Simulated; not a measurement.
# How long does PBE0 take for Cd4H14Te4?

Cd4H14Te4 has 22 atoms, and is taken here with a charge of +1 and with spin multiplicity 2. A run at the PBE0-D4/def2-TZVP level (444 basis functions) took 7.0 s, on one NVIDIA H100 GPU and 2 threads of an AMD EPYC 7R13 (Zen 3). Every run below took under ten seconds.

Neighbour distances include: Cd–Te 2.83 to 3.17 Å, Cd–Cd 3.05 to 3.19 Å, Te–H 1.68 to 1.70 Å, Cd–H 1.69 to 1.92 Å. No bond of normal length joins Cd4H12Te4 and H2, which come within 2.40 Å. Single points, run with an electronic-structure code. Settings: def2-TZVP (444 functions); unrestricted; no search from other starts; density fitting; core potential. Each run used one NVIDIA H100 GPU and 2 threads of an AMD EPYC 7R13 (Zen 3).

| Method | Energy (hartree) | Wall time | Notes |
| --- | --- | --- | --- |
| LDA | −1748.41405 | 5.0 s | started from an earlier run |
| PBE-D4 | −1751.24346 | 6.0 s | started from an earlier run |
| PBE0-D4 | −1751.27173 | 7.0 s |  |

No ratio to PBE-D4 is drawn for PBE0-D4, since the runs differ in settings.

The PBE0-D4 run was launched with `dft run in.yaml --threads 2 --pin off --events-out ev --progress --plain --max-ram 31744MiB --backend cuda --devices 0, --max-vram 18GiB`.

Each time is the wall time of a single run on a shared host, where other jobs can slow it. Other jobs may have used the GPU too. The program was a development build of December 2026, and later builds may differ in speed. Results belong to these settings; their convergence is not shown here.
